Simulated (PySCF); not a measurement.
# How long does PBE0 take for C3H16Si4?

C3H16Si4 (SMILES CCC[SiH2][SiH]([SiH3])[SiH3]) has 23 atoms, and is taken here as neutral and with spin multiplicity 1. An NMR calculation at the PBE0/pcSseg-1 level (227 basis functions) took 91 s in PySCF, on 1 thread of an Arm Neoverse N1. Every run below took under five minutes.

Neighbour distances include: Si–Si 2.34 Å, Si–C 1.89 Å, C–C 1.52 to 1.53 Å, Si–H 1.50 Å. NMR calculations, run with PySCF 2.14.0 (with in-house routines). Settings: pcSseg-1 (227 functions); density fitting. Hardware for each run: 1 thread of an Arm Neoverse N1.
- KT3: 1.7 min; mean C shielding 160.3 ppm, mean H shielding 28.85 ppm, HOMO–LUMO gap 5.90 eV
- PBE0 (continuum solvent, water): 91 s; mean C shielding 164.9 ppm, mean H shielding 28.76 ppm, HOMO–LUMO gap 7.64 eV

No ratio is drawn from the two times, since the runs differ in settings.

Each time is the wall time of a single run on a shared host, where other jobs can slow it. Results belong to these settings; their convergence is not shown here.
